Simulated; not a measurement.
# Timings for C4H12F6NP: PBE, B3LYP and more

C4H12F6NP has 24 atoms, and is taken here with a charge of −1 and with spin multiplicity 2. A run at the B3LYP-D4/def2-TZVP level (450 basis functions) needed 89 s, on 6 threads of an Intel Xeon at 2.5 GHz, building on an earlier run. Every run below took under five minutes.

Neighbour distances: P–F 1.61 to 1.69 Å, C–N 1.49 to 1.50 Å, C–H 1.10 Å. No bond of normal length joins C4H12N and PF6, which come within 2.04 Å. Single points, run with an electronic-structure code. Settings: def2-TZVP (450 functions); unrestricted; no search from other starts. Each one ran with 6 threads of an Intel Xeon at 2.5 GHz.

| Method | Energy (hartree) | Wall time | Notes |
| --- | --- | --- | --- |
| PBE-D4 | −1154.34463 | 29 s | started from an earlier run |
| B3LYP-D4 | −1155.39677 | 89 s | started from an earlier run |
| PBE0-D4 | −1154.39583 | 1.8 min |  |

No ratio to PBE-D4 is drawn for B3LYP-D4 or PBE0-D4, because of different settings or a start from an earlier run. The highest filled level lies above zero in at least one run, where the extra charge is then held only by the finite basis.

The starting geometry is the same as above. Geometry optimisation, computed with an electronic-structure code. Settings: def2-SVP (232 functions); unrestricted; no search from other starts. r²SCAN-D4 took 3.9 min on 6 threads of an Intel Xeon at 2.5 GHz. Result: energy −1153.80574 hartree.

The highest filled level lies above zero in at least one run, where the extra charge is then held only by the finite basis.

The B3LYP-D4/def2-TZVP run was launched with `dft run in.yaml --threads 6 --pin off --events-out ev --progress --plain --max-ram 7833MiB`.

Times are wall-clock times, each measured once on a host shared with other jobs, which makes it rough. The program was a development build of December 2026, and later builds may differ in speed. The results hold for the settings shown, and need not be converged.
